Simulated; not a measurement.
What LDA and CCSD(T) cost for C3H3BrO2

C3H3BrO2 (SMILES C#CC(O)(O)Br) has 9 atoms, and is taken here as neutral and with spin multiplicity 1. A run at the CCSD(T)/def2-TZVPP level (245 basis functions) finished in 71 s, on 4 threads of an Intel Xeon 6975P-C (Granite Rapids). Every run below took under five minutes.

Neighbour distances include: C–Br 2.00 Å, C–O 1.37 to 1.38 Å, C–C 1.20 to 1.45 Å, O–H 0.97 Å. Single points, computed with an electronic-structure code. Each run used 4 threads of an Intel Xeon 6975P-C (Granite Rapids).

Method      Basis                       Energy (hartree)  Correlation energy (hartree)  HOMO–LUMO gap (eV)  Dipole (D)  Wall time  Notes
LDA         def2-TZVPP (245 functions)  −2835.07690       –                             4.62                –           0.90 s
revPBE-D4   def2-TZVPP (245 functions)  −2840.48251       –                             4.73                –           1.4 s
B97M-V      def2-TZVPP (245 functions)  −2840.25073       –                             5.42                –           4.8 s
r²SCAN-D4   def2-TZVPP (245 functions)  −2840.60348       –                             5.21                2.37        2.9 s      also forces
HSE06-D4    def2-TZVPP (245 functions)  −2840.15744       –                             6.21                –           2.3 s
PBE0-D4     def2-TZVPP (245 functions)  −2840.16612       –                             6.99                –           2.1 s
r²SCANh-D4  def2-TZVPP (245 functions)  −2840.58587       –                             6.05                –           3.2 s
B2PLYP      def2-TZVPP (245 functions)  −2840.18037       –                             –                   –           4.3 s      14 frozen orbitals
MP2         def2-QZVPP (464 functions)  −2839.18362       −1.60468                      –                   –           18 s       14 frozen orbitals
RPA@PBE     def2-TZVPP (245 functions)  −2839.29430       −1.84625                      –                   –           3.8 s      14 frozen orbitals
CCSD(T)     def2-TZVPP (245 functions)  −2838.80185       −1.28365                      –                   –           71 s       14 frozen orbitals

On like hardware and at like settings, B2PLYP/def2-TZVPP took about 3.2 times as long as revPBE-D4/def2-TZVPP, RPA@PBE/def2-TZVPP about 2.8 times and CCSD(T)/def2-TZVPP about 52 times. No ratio to revPBE-D4/def2-TZVPP is drawn for r²SCAN-D4/def2-TZVPP or MP2/def2-QZVPP, since the runs differ in settings.

The CCSD(T)/def2-TZVPP run was launched with:
    dft run in.yaml --threads 4 --pin off --events-out ev --progress --plain --max-ram 10444MiB

Each time is the wall time of a single run on a host shared with other jobs, which makes it rough. The program was a development build of December 2026, and later builds may differ in speed. Unless noted, its times include a search for a lower state from other starts. The results hold for the settings shown, and need not be converged.
